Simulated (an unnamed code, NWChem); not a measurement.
# What PBE and CCSD(T) cost for C2H6Na2

C2H6Na2 has 10 atoms, and is taken here as neutral and with spin multiplicity 1. A run at the CCSD(T)/def2-TZVPP level (210 basis functions) needed 1.7 min in the unnamed code, on 4 threads of an Intel Xeon at 2.5 GHz, building on an earlier run. Every run below took under five minutes.

Neighbour distances: Na–Na 2.68 Å, Na–C 2.47 Å, C–H 1.11 Å. Single points, computed with the unnamed code. Settings: no search from other starts; started from an earlier run. Each one ran with 4 threads of an Intel Xeon at 2.5 GHz.

| Method | Basis | Energy (hartree) | Correlation energy (hartree) | HOMO–LUMO gap (eV) | Dipole (D) | Wall time | Notes |
| --- | --- | --- | --- | --- | --- | --- | --- |
| LDA | def2-TZVP (162 functions) | −401.92635 | – | 2.70 | – | 1.6 s |  |
| PBE-D4 | def2-TZVP (162 functions) | −404.05532 | – | 2.53 | 0.02 | 3.0 s | also forces |
| r²SCAN-D4 | def2-TZVP (162 functions) | −404.29070 | – | 3.20 | – | 3.7 s |  |
| HSE06-D4 | def2-TZVP (162 functions) | −404.08213 | – | 3.48 | – | 3.7 s |  |
| PBE0-D4 | def2-TZVP (162 functions) | −404.09805 | – | 4.16 | – | 2.7 s |  |
| ωB97M-V | def2-TZVP (162 functions) | −404.31390 | – | 6.94 | – | 9.6 s |  |
| PBE-QIDH | def2-TZVP (162 functions) | −404.00465 | – | – | – | 4.8 s | 4 frozen orbitals |
| MP2 | def2-TZVP (162 functions) | −403.64002 | −0.72786 | – | – | 2.4 s | 4 frozen orbitals |
| RPA@PBE | def2-TZVP (162 functions) | −404.05914 | −1.17617 | – | – | 4.5 s | 4 frozen orbitals |
| CCSD(T) | def2-TZVPP (210 functions) | −403.72371 | −0.80952 | – | – | 1.7 min | 4 frozen orbitals |

No ratio to PBE-D4/def2-TZVP is drawn for the higher levels, since the runs differ in settings.

Another geometry was used too. Neighbour distances: Na–Na 2.81 Å, Na–C 2.62 to 2.63 Å, C–H 1.09 to 1.10 Å. Single points with forces, run with NWChem 7.3.0. Each one ran with 1 thread of an Intel Xeon Platinum 8488C (Sapphire Rapids).

| Method | Basis | Energy (hartree) | HOMO–LUMO gap (eV) | Dipole (D) | Notes |
| --- | --- | --- | --- | --- | --- |
| r²SCAN | 6-31G (56 functions) | −404.19676 | 2.48 | 1.04 |  |
| B3LYP | 6-31G* (80 functions) | −404.37146 | 3.12 | 1.08 | Cartesian functions |

The CCSD(T)/def2-TZVPP run was launched with `dft run in.yaml --threads 4 --pin off --events-out ev --progress --plain --max-ram 3916MiB`.

Times are wall-clock times, each measured once on a host shared with other jobs, which makes it rough. The times of the unnamed code are those of a development build of December 2026. Results belong to these settings; their convergence is not shown here.
